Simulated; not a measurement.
The cost of calculations on AlBSiNH5

AlBSiNH5 has 9 atoms, and is taken here as neutral and with spin multiplicity 1. A run at the CCSD(T)/def2-TZVPP level (216 basis functions) needed 77 s, on 2 threads of an Arm Neoverse V1. Every run below took under five minutes.

Neighbour distances include: Al–Si 2.30 Å, B–Si 1.87 Å, Al–B 2.01 Å, B–N 1.58 Å. Single points, computed with an electronic-structure code. Settings: def2-TZVPP (216 functions). Each run used 2 threads of an Arm Neoverse V1.

Method     Energy (hartree)  Correlation energy (hartree)  HOMO–LUMO gap (eV)  Wall time  Notes
PBE-D4     −614.11460        –                             –                   2.9 s
r²SCAN-D4  −614.40003        –                             –                   6.5 s
B3LYP-D4   −614.55650        –                             –                   3.6 s
PBE0-D4    −614.17115        –                             4.61                4.0 s
ωB97M-V    −614.41316        –                             –                   13 s
CCSD(T)    −613.43495        −0.59313                      –                   77 s       12 frozen orbitals

With matching settings and hardware, r²SCAN-D4 took about 2.2 times as long as PBE-D4, ωB97M-V about 4.5 times and CCSD(T) about 26 times.

The CCSD(T) run was launched with:
    dft run in.yaml --threads 2 --pin off --events-out ev --progress --plain --max-ram 4352MiB

Each time is the wall time of a single run on a shared host, where other jobs can slow it. The times of the program are those of a development build of December 2026. Unless noted, its times include a search for a lower state from other starts. The results hold for the settings shown, and need not be converged.
